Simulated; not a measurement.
# How long does r²SCAN take for Sc2BC2?

The system is a crystal of composition Sc2BC2. A relaxation of cell and atoms at the r²SCAN level (5 atoms, 8×8×8 k mesh) needed 23 s, on 2 threads of an Intel Xeon Platinum 8375C (Ice Lake). Every run below took under five minutes.

Starting cell: 5 atoms, space group I4/mmm, edges of 5.832 Å, angles of 146.9°, 146.9° and 47.6°, 11.81 Å³ per atom. Relaxations of cell and atoms, computed with an electronic-structure code. Settings: no spin polarisation.

| Method | Basis | k mesh | Relaxed volume (Å³/atom) | Gap (eV) | Wall time | Hardware | Notes |
| --- | --- | --- | --- | --- | --- | --- | --- |
| LDA | PAW, 420 eV | 16×16×16 | 11.21 | none | 3.7 min | 1 thread, Arm Neoverse V2 | also fields on a grid |
| PBEsol | PAW, 420 eV | 16×16×16 | 11.53 | none | 3.9 min | 1 thread, Arm Neoverse V2 | also fields on a grid |
| r²SCAN | PAW (an earlier set), 500 eV | 8×8×8 | 11.86 | none | 23 s | 2 threads, Intel Xeon Platinum 8375C (Ice Lake) |  |

No ratio to LDA is drawn for r²SCAN, since the runs differ in hardware and settings.

The r²SCAN run was launched with `dft run input.yaml --threads 2 --pin off --max-ram 5632MiB --backend cpu --events-out ev --progress --plain --runs-dir out`.

Each time is the wall time of a single run on a shared host, where other jobs can slow it. The program was a development build of December 2026, and later builds may differ in speed. The results hold for the settings shown, and need not be converged.
